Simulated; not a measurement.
CFOS at 6 levels of theory: results, times and hardware

CFOS has 4 atoms, and is taken here with a charge of −1 and with spin multiplicity 1. A run at the CCSD(T)/def2-TZVPPD level (168 basis functions) needed 36 s, on 2 threads of an Arm Neoverse V1. Every run below took under a minute.

Neighbour distances: S–F 1.98 Å, C–S 1.58 Å, C–O 1.17 Å. Single points, computed with an electronic-structure code. Settings: def2-TZVPPD (168 functions). Each run used 2 threads of an Arm Neoverse V1.

Method     Energy (hartree)  Correlation energy (hartree)  HOMO–LUMO gap (eV)  Wall time  Notes
PBE-D4     −611.15794        –                             –                   1.4 s
r²SCAN-D4  −611.40410        –                             –                   2.9 s
B3LYP-D4   −611.54984        –                             –                   2.3 s
PBE0-D4    −611.16535        –                             5.80                2.0 s
ωB97M-V    −611.44803        –                             –                   6.0 s
CCSD(T)    −610.69008        −0.88453                      –                   36 s       8 frozen orbitals

At the same numerical settings on the same kind of machine, r²SCAN-D4 took about 2.0 times as long as PBE-D4, ωB97M-V about 4.1 times and CCSD(T) about 25 times.

The CCSD(T) run was launched with:
    dft run in.yaml --threads 2 --pin off --events-out ev --progress --plain --max-ram 5222MiB

Times are wall-clock times, each measured once on a shared host, where other jobs can slow it. The program was a development build of December 2026, and later builds may differ in speed. Unless noted, its times include a search for a lower state from other starts. Results belong to these settings; their convergence is not shown here.
